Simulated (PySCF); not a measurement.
# What ωB97X and LC-ωPBE cost for CuGaF3

CuGaF3 has 5 atoms, and is taken here with a charge of +1 and with spin multiplicity 1. A run at the LC-ωPBE/def2-TZVP level (186 basis functions) needed 19 s in PySCF, on 1 thread of an Arm Neoverse V1. Every run below took under a minute.

Neighbour distances: Ga–F 1.71 to 1.81 Å, Cu–F 1.94 Å. Single points, run with PySCF 2.14.0 (with in-house routines). Settings: def2-TZVP (186 functions); density fitting. Each run used 1 thread of an Arm Neoverse V1.

| Method | Energy (hartree) | HOMO–LUMO gap (eV) | Wall time | Notes |
| --- | --- | --- | --- | --- |
| LC-ωPBE | −3864.26370 | 10.77 | 19 s |  |
| ωB97X-D3(BJ) | −3864.82286 | 10.36 | 14 s | also fields on a grid |

No cost ratio is given, since the runs differ in settings.

Each time is the wall time of a single run on a shared host, where other jobs can slow it. Results belong to these settings; their convergence is not shown here.
